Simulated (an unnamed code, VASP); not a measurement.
# How long does HSE06 take for Si16O32F?

The system is a supercell of composition Si16O32F. A run at the HSE06 level (49 atoms, 1×1×1 k mesh) took 16 min in VASP, on one NVIDIA H100 GPU and 4 MPI ranks on an AMD EPYC 7R13 (Zen 3).

Cell: 49 atoms, edges of 10.098 Å, angles of 119.6°, 119.6° and 90.7°, 14.95 Å³ per atom. Single points with forces, stress and populations, computed with VASP 6.6.1. Settings: a 1×1×1 k mesh; spin-polarised; total moment held.

| Method | Basis | Pressure (GPa) | Largest force (eV/Å) | Net moment (μB) | Wall time | Hardware | Notes |
| --- | --- | --- | --- | --- | --- | --- | --- |
| PBE | PAW (F, O, Si), 520 eV | 0.1 | 0.036 | 1.00 | 2.3 min | 1 × NVIDIA H100 + 1 MPI rank, AMD EPYC 7R13 (Zen 3) |  |
| r²SCAN | PAW (F, O, Si), 580 eV | −4.4 | 0.335 | 1.00 | 28 min | 1 MPI rank, AMD EPYC (Zen 5) |  |
| HSE06 | PAW (F, O, Si), 520 eV | −4.6 | 0.444 | 1.00 | 16 min | 1 × NVIDIA H100 + 4 MPI ranks, AMD EPYC 7R13 (Zen 3) | PRECFOCK = Fast |

No ratio to PBE is drawn for r²SCAN or HSE06, since the runs differ in hardware and settings. The times of r²SCAN and HSE06 include a first step with PBE, which took 8.9 min and 4.5 min. A busy host probably lengthened the run of PBE.

The cell is the same as above. Single points with forces, run with the unnamed code. Settings: spin-polarised; total moment held. Each run used 8 threads of an Intel Xeon Platinum 8488C (Sapphire Rapids).

| Method | Basis | k mesh | Gap (eV) | Largest force (eV/Å) | Net moment (μB) |
| --- | --- | --- | --- | --- | --- |
| PBE | PAW (an earlier set), 420 eV | 1×1×1 shifted | 1.15 | 0.045 | 1.00 |
| r²SCAN | PAW (an earlier set), 500 eV | 1×1×1 | 1.57 | 0.333 | 1.00 |
| HSE06 | PAW (an earlier set), 420 eV | 1×1×1 | 3.08 | 0.422 | 1.00 |

No ratio to PBE is drawn for r²SCAN or HSE06, since the runs differ in settings.

Each step of the HSE06 (VASP) run was launched with `mpirun -np 4 vasp_gam > vasp.out`.

Each time is the wall time of a single run on a host shared with other jobs, which makes it rough. Other jobs may have used the GPU too. The unnamed code was a development build of December 2026. Gaps lie between the cell's highest filled and lowest empty level on the k mesh. The 1×1×1 mesh is coarse, and a denser one would cost more. Results belong to these settings; their convergence is not shown here.
